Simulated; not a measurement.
The cost of calculations on C2H8O2Si

C2H8O2Si (SMILES COC(O)[SiH3]) has 13 atoms, and is taken here as neutral and with spin multiplicity 1. A run at the CCSD(T)/def2-TZVPP level (278 basis functions) needed 4.1 min, on 4 threads of an Arm Neoverse V2. Every run below took under five minutes.

Neighbour distances include: Si–C 1.91 Å, C–O 1.40 to 1.41 Å, Si–H 1.48 to 1.49 Å, O–H 0.96 Å. Single points, computed with an electronic-structure code. Each one ran with 4 threads of an Arm Neoverse V2.

Method      Basis                       Energy (hartree)  Correlation energy (hartree)  HOMO–LUMO gap (eV)  Dipole (D)  Wall time  Notes
LDA         def2-TZVPP (278 functions)  −518.03543        –                             5.92                –           1.4 s
BLYP-D4     def2-TZVPP (278 functions)  −520.98171        –                             5.92                –           2.3 s
B97M-V      def2-TZVPP (278 functions)  −520.91576        –                             6.66                –           11 s
r²SCAN-D4   def2-TZVPP (278 functions)  −520.88841        –                             6.89                2.53        5.5 s      also forces
HSE06-D4    def2-TZVPP (278 functions)  −520.64438        –                             7.67                –           3.4 s
PBE0-D4     def2-TZVPP (278 functions)  −520.66336        –                             8.45                –           3.2 s
r²SCAN0-D4  def2-TZVPP (278 functions)  −520.85499        –                             9.05                –           5.5 s
PBE-QIDH    def2-TZVPP (278 functions)  −520.53998        –                             –                   –           6.5 s      9 frozen orbitals
MP2         def2-QZVPP (538 functions)  −520.16884        −1.02245                      –                   –           26 s       9 frozen orbitals
RPA@PBE     def2-TZVPP (278 functions)  −520.63299        −1.57147                      –                   –           6.5 s      9 frozen orbitals
CCSD(T)     def2-TZVPP (278 functions)  −520.16183        −1.03544                      –                   –           4.1 min    9 frozen orbitals

At the same numerical settings on the same kind of machine, PBE-QIDH/def2-TZVPP took about 4.7 times as long as LDA/def2-TZVPP, RPA@PBE/def2-TZVPP about 4.7 times and CCSD(T)/def2-TZVPP about 170 times. No ratio to LDA/def2-TZVPP is drawn for r²SCAN-D4/def2-TZVPP or MP2/def2-QZVPP, since the runs differ in settings.

The CCSD(T)/def2-TZVPP run was launched with:
    dft run in.yaml --threads 4 --pin off --events-out ev --progress --plain --max-ram 10444MiB

Each time is the wall time of a single run on a host shared with other jobs, which makes it rough. The program was a development build of December 2026, and later builds may differ in speed. Unless noted, its times include a search for a lower state from other starts. The results hold for the settings shown, and need not be converged.
